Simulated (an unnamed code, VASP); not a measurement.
Timings for Ru: PBE, r²SCANh and more

The system is a crystal of composition Ru. A run at the r²SCANh level (1 atom, 8×8×8 k mesh) needed 15 min in VASP, with 1 MPI rank on an Intel Xeon Platinum 8375C (Ice Lake).

Cell: 1 atom, space group Fm-3m, edges of 2.708 Å, angles of 60°, 14.05 Å³ per atom. Single points with fields on a grid, computed with VASP 6.6.1. Settings: an 8×8×8 k mesh; no spin polarisation.

Method   Basis                Gap (eV)  Pressure (GPa)  Wall time  Hardware
PBE      PAW (Ru_pv), 520 eV  none      −5.5            2.6 s      1 MPI rank, Intel Xeon 6975P-C (Granite Rapids)
r²SCAN   PAW (Ru_pv), 550 eV  none      −10.5           41 s       1 MPI rank, AMD EPYC 7R13 (Zen 3)
r²SCANh  PAW (Ru_pv), 440 eV  none      −15.3           15 min     1 MPI rank, Intel Xeon Platinum 8375C (Ice Lake)

No ratio to PBE is drawn for r²SCAN or r²SCANh, since the runs differ in hardware and settings. The times of r²SCAN and r²SCANh include a first step with PBE, which took 7.5 s and 3.0 s.

The starting cell is the same as above. Relaxations of cell and atoms, computed with VASP 6.6.1. Each one ran with 1 MPI rank on an Intel Xeon 6975P-C (Granite Rapids).

Method            Basis                k mesh    Relaxed volume (Å³/atom)  Gap (eV)  Wall time  Notes
PBE               PAW (Ru_pv), 600 eV  18×18×18  13.82                     none      28 s       no spin polarisation
rSCAN-D3(BJ)+SOC  PAW (Ru), 580 eV     9×9×9     13.39                     –         3.2 min    noncollinear spin; also populations

No ratio is drawn from the two times, since the runs differ in settings.

The cell is the same as at the start above. Single points with forces and stress, run with the unnamed code.

Method              Basis                                                   k mesh    Gap (eV)  Pressure (GPa)  Hardware                                             Notes
PBE                 PAW, 420 eV                                             18×18×18  none      −4.6            1 thread, Arm Neoverse V1                            no spin polarisation; also populations
r²SCAN+rVV10+U+SOC  fully relativistic norm-conserving potentials, 1143 eV  12×12×12  none      –               1 thread, Intel Xeon Platinum 8259CL (Cascade Lake)  U = 4.5 eV on Ru; noncollinear spin
r²SCANh             norm-conserving potentials, 816 eV                      8×8×8     none      −18.1           1 thread, Arm Neoverse V1                            no spin polarisation; also DOS

No ratio to PBE is drawn for r²SCAN+rVV10+U+SOC or r²SCANh, since the runs differ in hardware or settings.

Each step of the r²SCANh (VASP) run was launched with:
    mpirun -np 1 vasp_std > vasp.out

Times are wall-clock times, each measured once on a host shared with other jobs, which makes it rough. The unnamed code was a development build of December 2026. Results belong to these settings; their convergence is not shown here.
